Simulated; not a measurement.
# BGeO at 10 levels of theory: results, times and hardware

BGeO has 3 atoms, and is taken here as neutral and with spin multiplicity 6, which need not be its ground state. A run at the CCSDT(Q)/cc-pVTZ level (103 basis functions) needed 49 s, on one NVIDIA H100 GPU and 2 threads of an AMD EPYC 7R13 (Zen 3). Every run below took under a minute.

Neighbour distances: B–Ge 1.97 Å, B–O 1.21 Å. Single points, run with an electronic-structure code. Settings: cc-pVTZ (103 functions); unrestricted.

| Method | Energy (hartree) | Correlation energy (hartree) | Wall time | Hardware | Notes |
| --- | --- | --- | --- | --- | --- |
| PBE | −2176.37049 | – | 6.0 s | 1 × NVIDIA H100 + 2 threads, AMD EPYC 7R13 (Zen 3) |  |
| r²SCAN | −2176.75232 | – | 3.6 s | 1 × NVIDIA H100 + 2 threads, AMD EPYC 7R13 (Zen 3) |  |
| HF | −2174.74717 | – | 9.5 s | 1 thread, AMD EPYC 7R13 (Zen 3) |  |
| B3LYP | −2176.84771 | – | 12 s | 1 × NVIDIA H100 + 2 threads, AMD EPYC 7R13 (Zen 3) |  |
| PBE0 | −2176.43478 | – | 3.8 s | 1 × NVIDIA H100 + 2 threads, AMD EPYC 7R13 (Zen 3) |  |
| ωB97M-V | −2176.65586 | – | 13 s | 1 × NVIDIA H100 + 2 threads, AMD EPYC 7R13 (Zen 3) |  |
| PBE-QIDH | −2176.03419 | – | 3.5 s | 1 × NVIDIA H100 + 2 threads, AMD EPYC 7R13 (Zen 3) | 16 frozen orbitals |
| RPA@PBE | −2175.24968 | −0.54386 | 16 s | 1 × NVIDIA H100 + 2 threads, AMD EPYC 7R13 (Zen 3) | 16 frozen orbitals |
| CCSD(T) | −2175.07967 | −0.33248 | 20 s | 1 × NVIDIA H100 + 2 threads, AMD EPYC 7R13 (Zen 3) | 16 frozen orbitals |
| CCSDT(Q) | −2175.08958 | −0.34239 | 49 s | 1 × NVIDIA H100 + 2 threads, AMD EPYC 7R13 (Zen 3) | 16 frozen orbitals |

No ratio to PBE is drawn for the higher levels, because of searches for a lower state. CCSDT(Q) lies 9.91 millihartree below CCSD(T).

The CCSDT(Q) run was launched with `dft run in.yaml --threads 2 --pin off --events-out ev --progress --plain --max-ram 16896MiB --backend cuda --devices 0, --max-vram 18GiB`.

Each time is the wall time of a single run on a host shared with other jobs, which makes it rough. Other jobs may have used the GPU too. The times of the program are those of a development build of December 2026. Unless noted, its times include a search for a lower state from other starts. Results belong to these settings; their convergence is not shown here.
